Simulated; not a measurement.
# How long does CCSD(T) take for Li6Al2?

Li6Al2 has 8 atoms, and is taken here as neutral and with spin multiplicity 1. A run at the CCSD(T)/def2-TZVPP level (198 basis functions) finished in 18 s, on 4 threads of an Intel Xeon 6975P-C (Granite Rapids), building on an earlier run.

Neighbour distances: Al–Al 2.75 Å, Li–Al 2.61 to 2.74 Å, Li–Li 2.90 to 3.15 Å. Single points, computed with an electronic-structure code. Settings: no search from other starts; started from an earlier run. Hardware for each run: 4 threads of an Intel Xeon 6975P-C (Granite Rapids).

| Method | Basis | Energy (hartree) | Correlation energy (hartree) | HOMO–LUMO gap (eV) | Wall time | Notes |
| --- | --- | --- | --- | --- | --- | --- |
| PBE-D4 | def2-TZVP (158 functions) | −529.61693 | – | 0.31 | 1.1 s | also forces |
| revPBE-D4 | def2-TZVP (158 functions) | −529.91825 | – | 0.34 | 0.90 s |  |
| B97M-V | def2-TZVP (158 functions) | −530.03826 | – | 0.35 | 3.1 s |  |
| r²SCAN-D4 | def2-TZVP (158 functions) | −529.92494 | – | 0.43 | 1.6 s |  |
| PBE0-D4 | def2-TZVP (158 functions) | −529.67601 | – | 1.30 | 1.1 s |  |
| CCSD(T) | def2-TZVPP (198 functions) | −529.03332 | −0.53053 | – | 18 s | 10 frozen orbitals |

No ratio to PBE-D4/def2-TZVP is drawn for the higher levels, since the runs differ in settings.

The CCSD(T)/def2-TZVPP run was launched with `dft run in.yaml --threads 4 --pin off --events-out ev --progress --plain --max-ram 3916MiB`.

Each time is the wall time of a single run on a shared host, where other jobs can slow it. The program was a development build of December 2026, and later builds may differ in speed. Results belong to these settings; their convergence is not shown here.
